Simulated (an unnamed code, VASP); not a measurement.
# AlB2As3 at 4 levels of theory: results, times and hardware

The system is a crystal of composition AlB2As3. A run at the HSE06 level (6 atoms, 6×6×2 k mesh) needed 68 s in the unnamed code, on 4 threads of an Arm Neoverse V1.

Cell: 6 atoms, space group P3m1, edges of 3.579, 3.579 and 8.993 Å, angles of 90°, 90° and 120°, 16.63 Å³ per atom. Single points with forces, stress and bands on a path, computed with the unnamed code. Settings: no spin polarisation. Hardware for each run: 4 threads of an Arm Neoverse V1.

| Method | Basis | k mesh | Gap (eV) | Pressure (GPa) | Largest force (eV/Å) | Wall time | Notes |
| --- | --- | --- | --- | --- | --- | --- | --- |
| PBE | PAW, 420 eV | 12×12×4 | 0.37 | 1.9 | 0.190 | 9.5 s |  |
| r²SCAN | PAW, 500 eV | 12×12×4 | 0.67 | 0.0 | 0.003 | 19 s | also fields on a grid |
| HSE06 | PAW, 420 eV | 6×6×2 | 0.99 | −0.7 | 0.115 | 68 s | also fields on a grid |
| PBE0 | PAW, 420 eV | 6×6×2 | 1.66 | −0.8 | 0.113 | 74 s |  |

No ratio to PBE is drawn for r²SCAN, HSE06 or PBE0, since the runs differ in settings.

Starting cell: 6 atoms, space group P3m1, edges of 3.598, 3.598 and 9.056 Å, angles of 90°, 90° and 120°, 16.93 Å³ per atom. Relaxation of cell and atoms, run with VASP 6.6.1. Settings: plane waves to 550 eV with PAW (Al, As, B); a 12×12×4 k mesh; no spin polarisation; r²SCAN. Result: relaxed volume 16.64 Å³/atom, gap 0.66 eV.

r²SCAN includes a first relaxation with PBE.

The HSE06 run was launched with `dft run input.yaml --threads 4 --pin off --max-ram 6451MiB --backend cpu --events-out ev --progress --plain --runs-dir out`.

Times are wall-clock times, each measured once on a shared host, where other jobs can slow it. The unnamed code was a development build of December 2026, and later builds may differ in speed. Gaps are read on the k mesh, which can miss the band edges. The results hold for the settings shown, and need not be converged.
